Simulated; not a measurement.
# The cost of calculations on C3H8FSi

C3H8FSi (SMILES C[CH+]C[SiH2]F) has 13 atoms, and is taken here with a charge of +1 and with spin multiplicity 1. A run at the r²SCAN-D4/def2-SVP level (114 basis functions) needed 2.2 s, on 2 threads of an Arm Neoverse V1. Every run below took under ten seconds.

Neighbour distances include: Si–F 1.59 Å, Si–C 2.09 Å, C–C 1.38 to 1.45 Å, Si–H 1.45 Å. Single points, run with an electronic-structure code. Each run used 2 threads of an Arm Neoverse V1.

| Method | Basis | Energy (hartree) | Wall time | Notes |
| --- | --- | --- | --- | --- |
| r²SCAN-D4 | def2-SVP (114 functions) | −507.81689 | 2.2 s | no search from other starts |
| HF | STO-3G (37 functions) | −500.30855 | 0.16 s |  |

No cost ratio is given, since the runs differ in settings.

The r²SCAN-D4/def2-SVP run was launched with `dft run input.yaml --threads 2 --pin off --max-ram 4350MiB --events-out events.jsonl --progress --plain --runs-dir runs`.

Each time is the wall time of a single run on a host shared with other jobs, which makes it rough. The times of the program are those of a development build of December 2026. Unless noted, its times include a search for a lower state from other starts. Results belong to these settings; their convergence is not shown here.
